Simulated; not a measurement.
# Timings for Cu2Br2: PBE, CCSD(T) and more

Cu2Br2 has 4 atoms, and is taken here with a charge of +1 and with spin multiplicity 2. A run at the CCSD(T)/def2-SVP level (126 basis functions) took 46 s, on 4 threads of an Arm Neoverse V1, building on an earlier run. Every run below took under a minute.

Neighbour distances: Cu–Br 2.37 Å, Cu–Cu 2.28 Å. Single points, run with an electronic-structure code. Settings: unrestricted; no search from other starts; started from an earlier run. Each run used 4 threads of an Arm Neoverse V1.
- PBE-D4 (def2-TZVP, 186 functions): 20 s; energy −8427.94398 hartree
- r²SCAN-D4 (def2-TZVP, 186 functions): 36 s; energy −8429.14587 hartree
- PBE0-D4 (def2-TZVP, 186 functions): 24 s; energy −8428.10739 hartree
- CCSD(T) (def2-SVP, 126 functions; 36 frozen orbitals): 46 s; energy −8422.49195 hartree, correlation energy −1.00009 hartree

No ratio to PBE-D4/def2-TZVP is drawn for r²SCAN-D4/def2-TZVP, PBE0-D4/def2-TZVP or CCSD(T)/def2-SVP, because of different settings or a start from an earlier run. The T1 diagnostic reaches 0.061, so coupled cluster is less dependable here than usual.

The CCSD(T)/def2-SVP run was launched with `dft run in.yaml --threads 4 --pin off --events-out ev --progress --plain --max-ram 3916MiB`.

Each time is the wall time of a single run on a shared host, where other jobs can slow it. The times of the program are those of a development build of December 2026. Results belong to these settings; their convergence is not shown here.
